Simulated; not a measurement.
What PBE0 and CCSD(T) cost for CH3GeLiSn

CH3GeLiSn has 7 atoms, and is taken here as neutral and with spin multiplicity 1. A run at the CCSD(T)/def2-TZVP level (161 basis functions) finished in 78 s, on 2 threads of an Arm Neoverse V1. Every run below took under five minutes.

Neighbour distances include: Sn–Ge 2.78 Å, Sn–C 2.24 Å, Li–Sn 2.76 Å, Ge–C 2.00 Å. Single points, run with an electronic-structure code. Settings: core potential. Each one ran with 2 threads of an Arm Neoverse V1.

Method   Basis                       Energy (hartree)  Correlation energy (hartree)  HOMO–LUMO gap (eV)  Dipole (D)  Wall time  Notes
PBE0     def2-TZVPD (191 functions)  −2338.42318       –                             3.06                4.33        8.4 s      also forces
CCSD(T)  def2-TZVP (161 functions)   −2336.58507       −0.82323                      –                   –           78 s       14 frozen orbitals

No cost ratio is given, since the runs differ in settings.

The CCSD(T)/def2-TZVP run was launched with:
    dft run input.yaml --threads 2 --pin off --max-ram 4350MiB --events-out events.jsonl --progress --plain --runs-dir runs

Times are wall-clock times, each measured once on a shared host, where other jobs can slow it. The times of the program are those of a development build of December 2026. Unless noted, its times include a search for a lower state from other starts. Results belong to these settings; their convergence is not shown here.
